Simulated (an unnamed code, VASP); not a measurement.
# The cost of calculations on LaRu2Si2

The system is a periodic cell of composition LaRu2Si2. A run at the r²SCAN level (25 atoms, 3×3×3 k mesh) took 16 s in the unnamed code, on 8 threads of an AMD EPYC 7R43 (Zen 3).

Cell: 25 atoms, space group I4/mmm, edges of 8.348 Å, angles of 106.4°, 111° and 111°, 17.88 Å³ per atom. Single point with forces, stress and fields on a grid, computed with the unnamed code. Settings: plane waves to 500 eV with PAW; a 3×3×3 k mesh; no spin polarisation. r²SCAN took 16 s on 8 threads of an AMD EPYC 7R43 (Zen 3). Result: no gap, pressure −0.1 GPa, largest force 0.007 eV/Å.

Another cell: 25 atoms, space group I4/mmm, edges of 8.361 Å, angles of 106.6°, 110.9° and 110.9°, 17.96 Å³ per atom. Single point with forces and stress, run with VASP 6.6.1. Settings: plane waves to 500 eV with PAW (La, Ru_pv, Si); a 3×3×3 k mesh; no spin polarisation; PBE. Result: no gap, pressure −0.2 GPa, largest force 0.010 eV/Å.

A busy host probably lengthened the run of PBE.

The r²SCAN run was launched with `dft run input.yaml --threads 8 --pin off --max-ram 14336MiB --backend cpu --events-out ev --progress --plain --runs-dir out`.

Times are wall-clock times, each measured once on a host shared with other jobs, which makes it rough. The times of the unnamed code are those of a development build of December 2026. The results hold for the settings shown, and need not be converged.
